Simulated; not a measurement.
# What PBE and CCSD(T) cost for CH4Al

CH4Al has 6 atoms, and is taken here with a charge of −1 and with spin multiplicity 1. A run at the CCSD(T)/def2-TZVPPD level (153 basis functions) needed 15 s, on 2 threads of an Intel Xeon at 2.5 GHz.

Neighbour distances: Al–C 2.05 Å, Al–H 1.70 Å, C–H 1.10 Å. Single points, computed with an electronic-structure code. Settings: def2-TZVPPD (153 functions). Hardware for each run: 2 threads of an Intel Xeon at 2.5 GHz.
- PBE-D4: 2.2 s; energy −282.74331 hartree
- r²SCAN-D4: 3.5 s; energy −282.88097 hartree
- B3LYP-D4: 2.7 s; energy −282.97764 hartree
- PBE0-D4: 2.8 s; energy −282.77267 hartree, HOMO–LUMO gap 2.93 eV
- ωB97M-V: 7.5 s; energy −282.88801 hartree
- CCSD(T) (6 frozen orbitals): 15 s; energy −282.41122 hartree, correlation energy −0.32228 hartree

On like hardware and at like settings, r²SCAN-D4 took about 1.6 times as long as PBE-D4, ωB97M-V about 3.4 times and CCSD(T) about 6.5 times. The highest filled level lies above zero in at least one run, where the extra charge is then held only by the finite basis.

The CCSD(T) run was launched with `dft run in.yaml --threads 2 --pin off --events-out ev --progress --plain --max-ram 4352MiB`.

Times are wall-clock times, each measured once on a host shared with other jobs, which makes it rough. The times of the program are those of a development build of December 2026. Unless noted, its times include a search for a lower state from other starts. Results belong to these settings; their convergence is not shown here.
